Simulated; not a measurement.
# GaSi2NH7F: results and run times by method

GaSi2NH7F (SMILES N[SiH2][Ga]([F])[SiH3]) has 12 atoms, and is taken here as neutral and with spin multiplicity 1. A run at the CCSD(T)/def2-TZVPP level (292 basis functions) needed 17 s, on one NVIDIA H100 GPU and 2 threads of an AMD EPYC 7R13 (Zen 3). Every run below took under a minute.

Neighbour distances include: Ga–Si 2.43 to 2.44 Å, Ga–F 1.78 Å, Si–N 1.73 Å, Si–H 1.49 Å. Single points, run with an electronic-structure code. Each run used one NVIDIA H100 GPU and 2 threads of an AMD EPYC 7R13 (Zen 3).

| Method | Basis | Energy (hartree) | Correlation energy (hartree) | HOMO–LUMO gap (eV) | Dipole (D) | Wall time | Notes |
| --- | --- | --- | --- | --- | --- | --- | --- |
| PBE-D4 | def2-TZVPP (292 functions) | −2662.05042 | – | 2.82 | 3.34 | 7.5 s | also forces |
| r²SCAN-D4 | def2-TZVPP (292 functions) | −2662.66877 | – | 3.17 | 3.40 | 5.5 s | also forces |
| B3LYP-D4 | def2-TZVPP (292 functions) | −2662.92052 | – | 4.23 | 3.40 | 9.5 s | also forces |
| PBE0-D4 | def2-TZVPP (292 functions) | −2662.15098 | – | 4.64 | – | 9.0 s |  |
| ωB97X-V | def2-TZVPP (292 functions) | −2662.48291 | – | 8.71 | – | 7.0 s |  |
| B2PLYP | def2-TZVPP (292 functions) | −2662.09632 | – | – | – | 9.0 s | 21 frozen orbitals |
| MP2 | def2-QZVPP (553 functions) | −2660.55339 | −1.24603 | – | – | 13 s | 21 frozen orbitals |
| CCSD(T) | def2-TZVPP (292 functions) | −2660.26199 | −1.02082 | – | – | 17 s | 21 frozen orbitals |

No ratio to PBE-D4/def2-TZVPP is drawn for the higher levels, because of different settings or a GPU on a shared host. A busy host probably lengthened these runs.

The CCSD(T)/def2-TZVPP run was launched with `dft run in.yaml --threads 2 --pin off --events-out ev --progress --plain --max-ram 32768MiB --backend cuda --devices 0, --max-vram 18GiB`.

Times are wall-clock times, each measured once on a host shared with other jobs, which makes it rough. Other jobs may have used the GPU too. The program was a development build of December 2026, and later builds may differ in speed. Unless noted, its times include a search for a lower state from other starts. The results hold for the settings shown, and need not be converged.
